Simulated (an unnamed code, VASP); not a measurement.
Ba2GeSe4: results and run times by method

The system is a crystal of composition Ba2GeSe4. A relaxation of cell and atoms at the r²SCAN+rVV10 level (7 atoms, 6×6×4 k mesh) finished in 3.6 min in the unnamed code, on 4 threads of an Arm Neoverse V1.

Starting cell: 7 atoms, space group C2/m, edges of 6.140, 6.140 and 8.536 Å, angles of 111.9°, 111.9° and 39.4°, 26.78 Å³ per atom. Relaxation of cell and atoms, computed with the unnamed code. Settings: plane waves to 500 eV with PAW; a 6×6×4 k mesh; no spin polarisation. r²SCAN+rVV10 took 3.6 min on 4 threads of an Arm Neoverse V1. Result: relaxed volume 27.53 Å³/atom, no gap.

The cell is the same as at the start above. Single point with forces and stress, computed with VASP 6.6.1. Settings: plane waves to 500 eV with PAW (Ba_sv, Ge_d, Se); a 6×6×4 k mesh; no spin polarisation; PBEsol. Result: no gap, pressure 0.7 GPa, largest force 0.042 eV/Å.

The r²SCAN+rVV10 run was launched with:
    dft run input.yaml --threads 4 --pin off --max-ram 4608MiB --backend cpu --events-out ev --progress --plain --runs-dir out

Each time is the wall time of a single run on a host shared with other jobs, which makes it rough. The unnamed code was a development build of December 2026, and later builds may differ in speed. The results hold for the settings shown, and need not be converged.
